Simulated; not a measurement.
C2H4N2 at 7 levels of theory: results, times and hardware

C2H4N2 has 8 atoms, and is taken here with a charge of +1 and with spin multiplicity 2. A run at the MP2/def2-QZVPP level (348 basis functions) took 2.3 min, on 2 threads of an Arm Neoverse V2. Every run below took under five minutes.

Neighbour distances: C–N 1.26 Å, C–C 1.49 Å, N–H 1.02 Å, C–H 1.10 Å. Single points, run with an electronic-structure code. Settings: unrestricted. Each run used 2 threads of an Arm Neoverse V2.

Method     Basis                       Energy (hartree)  Correlation energy (hartree)  Wall time  Notes
PBE-D4     def2-TZVPP (180 functions)  −187.56241        –                             5.0 s
r²SCAN-D4  def2-TZVPP (180 functions)  −187.67154        –                             14 s
B3LYP-D4   def2-TZVPP (180 functions)  −187.78256        –                             6.0 s
PBE0-D4    def2-TZVPP (180 functions)  −187.54942        –                             9.5 s
ωB97M-V    def2-TZVPP (180 functions)  −187.68914        –                             45 s
B2PLYP     def2-TZVPP (180 functions)  −187.60855        –                             9.5 s      4 frozen orbitals
MP2        def2-TZVPP (180 functions)  −187.28942        −0.63110                      23 s       4 frozen orbitals
MP2        def2-QZVPP (348 functions)  −187.34211        −0.67570                      2.3 min    4 frozen orbitals

No ratio to PBE-D4/def2-TZVPP is drawn for the higher levels, because of different settings or searches for a lower state. ⟨S²⟩ of the unrestricted determinant reaches 1.18, against 0.75 for a pure spin state.

The MP2/def2-QZVPP run was launched with:
    dft run in.yaml --threads 2 --pin off --events-out ev --progress --plain --max-ram 4352MiB

Times are wall-clock times, each measured once on a host shared with other jobs, which makes it rough. The program was a development build of December 2026, and later builds may differ in speed. Unless noted, its times include a search for a lower state from other starts. Results belong to these settings; their convergence is not shown here.
